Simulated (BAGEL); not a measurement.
# CH4BN2Si at 3 levels of theory: results, times and hardware

CH4BN2Si (SMILES N#CB(N)[SiH2-]) has 9 atoms, and is taken here with a charge of −1 and with spin multiplicity 1. A run at the B3LYP/def2-SVP level (94 basis functions) needed 10 s in BAGEL, on 1 thread of an Arm Neoverse V1. Every run below took under a minute.

Neighbour distances include: B–Si 1.85 Å, C–N 1.17 Å, B–N 1.49 Å, B–C 1.50 Å. Single points, computed with BAGEL 1.2.2. Settings: def2-SVP (94 functions); density fitting with qzvpp-jkfit. Each one ran with 1 thread of an Arm Neoverse V1.
- HF: 2.1 s; energy −462.48821 hartree, HOMO–LUMO gap 8.89 eV
- B3LYP: 10 s; energy −464.18840 hartree, HOMO–LUMO gap 3.63 eV
- PBE0: 9.6 s; energy −463.83306 hartree, HOMO–LUMO gap 3.96 eV

No ratio to HF is drawn for B3LYP or PBE0, because of a very short run. The highest filled level lies above zero in at least one run, where the extra charge is then held only by the finite basis.

The B3LYP run was launched with `BAGEL_NUM_THREADS=1 BAGEL job.json > job.out`.

Each time is the wall time of a single run on a shared host, where other jobs can slow it. The results hold for the settings shown, and need not be converged.
